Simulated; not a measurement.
# The cost of calculations on GeSiHOCl

GeSiHOCl (SMILES O=[Si]=[GeH][Cl]) has 5 atoms, and is taken here as neutral and with spin multiplicity 1. A run at the r²SCAN-D4/def2-SVP level (87 basis functions) needed 1.4 s, on 2 threads of an Intel Xeon Platinum 8259CL (Cascade Lake). Every run below took under ten seconds.

Neighbour distances: Ge–Cl 2.16 Å, Ge–Si 2.51 Å, Si–O 1.50 Å, Ge–H 1.69 Å. Single points, computed with an electronic-structure code. Each one ran with 2 threads of an Intel Xeon Platinum 8259CL (Cascade Lake).

| Method | Basis | Energy (hartree) | HOMO–LUMO gap (eV) | Wall time | Notes |
| --- | --- | --- | --- | --- | --- |
| r²SCAN-D4 | def2-SVP (87 functions) | −2901.87965 | 2.15 | 1.4 s | no search from other starts |
| HF | STO-3G (42 functions) | −2866.31289 | – | 0.30 s |  |

No ratio is drawn from the two times, since the runs differ in settings.

The r²SCAN-D4/def2-SVP run was launched with `dft run input.yaml --threads 2 --pin off --max-ram 4350MiB --events-out events.jsonl --progress --plain --runs-dir runs`.

Times are wall-clock times, each measured once on a host shared with other jobs, which makes it rough. The program was a development build of December 2026, and later builds may differ in speed. Unless noted, its times include a search for a lower state from other starts. Results belong to these settings; their convergence is not shown here.
